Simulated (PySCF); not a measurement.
# What ωB97X and PBE0 cost for C5H4O2

C5H4O2 (SMILES C=C=C=CC(=O)O) has 11 atoms, and is taken here as neutral and with spin multiplicity 1. An NMR calculation at the PBE0/pcSseg-1 level (139 basis functions) needed 13 s in PySCF, on 1 thread of an Arm Neoverse V1. Every run below took under a minute.

Neighbour distances: C–O 1.21 to 1.35 Å, C–C 1.26 to 1.47 Å, O–H 0.97 Å, C–H 1.08 Å. NMR calculations with field gradients, run with PySCF 2.14.0 (with in-house routines). Settings: density fitting. Hardware for each run: 1 thread of an Arm Neoverse V1.
- PBE0 (pcSseg-1, 139 functions; also a triplet excitation): 13 s; mean C shielding 31.0 ppm, mean H shielding 25.50 ppm, HOMO–LUMO gap 4.99 eV
- ωB97X (6-311+G(2d,p), 213 functions): 28 s; mean C shielding 36.5 ppm, mean H shielding 26.04 ppm, HOMO–LUMO gap 9.07 eV

No cost ratio is given, since the runs differ in settings.

Each time is the wall time of a single run on a host shared with other jobs, which makes it rough. Results belong to these settings; their convergence is not shown here.
